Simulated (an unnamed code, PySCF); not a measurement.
# C6H6Si: results and run times by method

C6H6Si (SMILES C#CC1=C[SiH2]C=C1) has 13 atoms, and is taken here as neutral and with spin multiplicity 1. A run at the CCSD(T)/def2-SVP level (132 basis functions) needed 13 s in the unnamed code, on 4 threads of an Arm Neoverse V2.

Neighbour distances: Si–C 1.87 Å, C–C 1.22 to 1.50 Å, Si–H 1.50 Å, C–H 1.07 to 1.10 Å. Single points, computed with the unnamed code. Each run used 4 threads of an Arm Neoverse V2.

| Method | Basis | Energy (hartree) | Correlation energy (hartree) | Wall time | Notes |
| --- | --- | --- | --- | --- | --- |
| MP2 | def2-TZVPP (312 functions) | −520.66937 | −1.04429 | 6.6 s | 11 frozen orbitals |
| CCSD(T) | def2-SVP (132 functions) | −520.22382 | −0.95571 | 13 s | 11 frozen orbitals |

No ratio is drawn from the two times, since the runs differ in settings.

Another geometry was used too. Neighbour distances: Si–C 1.88 to 1.89 Å, C–C 1.20 to 1.47 Å, Si–H 1.46 Å, C–H 1.05 to 1.08 Å. NMR calculation with field gradients, run with PySCF 2.14.0 (with in-house routines). Settings: pcSseg-1 (156 functions); density fitting; continuum solvent, acetonitrile; mPW1PW91. Result: mean C shielding 58.3 ppm, mean H shielding 26.12 ppm, HOMO–LUMO gap 4.80 eV.

Neighbour distances: Si–C 1.88 to 1.89 Å, C–C 1.20 to 1.47 Å, Si–H 1.46 Å, C–H 1.05 to 1.08 Å. Single point, computed with the unnamed code. Settings: def2-SVP (132 functions); no search from other starts. r²SCAN-D4 took 1.2 s on 4 threads of an Arm Neoverse V2. Result: energy −521.19900 hartree.

The CCSD(T)/def2-SVP run was launched with `dft run input.yaml --threads 4 --pin off --max-ram 7830MiB --events-out events.jsonl --progress --plain --runs-dir runs`.

Each time is the wall time of a single run on a host shared with other jobs, which makes it rough. The times of the unnamed code are those of a development build of December 2026. Unless noted, its times include a search for a lower state from other starts. Results belong to these settings; their convergence is not shown here.
